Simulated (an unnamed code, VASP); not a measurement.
# What r²SCAN cost for LaPtBr5

The system is a crystal of composition LaPtBr5. A relaxation of cell and atoms at the r²SCAN+rVV10 level (7 atoms, 6×6×6 k mesh) finished in 2.4 min in the unnamed code, on 4 threads of an Arm Neoverse V2.

Starting cell: 7 atoms, space group Immm, edges of 7.443 Å, angles of 137°, 105.7° and 89.9°, 36.91 Å³ per atom. Relaxation of cell and atoms, run with the unnamed code. Settings: plane waves to 500 eV with PAW; a 6×6×6 k mesh; no spin polarisation. r²SCAN+rVV10 took 2.4 min on 4 threads of an Arm Neoverse V2. Result: relaxed volume 37.81 Å³/atom, gap 0.02 eV.

The cell is the same as at the start above. Single point with forces and stress, computed with VASP 6.6.1. Settings: plane waves to 500 eV with PAW (Br, La, Pt); a 6×6×6 k mesh; no spin polarisation; PBEsol. Result: no gap, pressure 0.0 GPa, largest force 0.017 eV/Å.

The r²SCAN+rVV10 run was launched with `dft run input.yaml --threads 4 --pin off --max-ram 4608MiB --backend cpu --events-out ev --progress --plain --runs-dir out`.

Times are wall-clock times, each measured once on a host shared with other jobs, which makes it rough. The unnamed code was a development build of December 2026, and later builds may differ in speed. Gaps are read on the k mesh, which can miss the band edges. The results hold for the settings shown, and need not be converged.
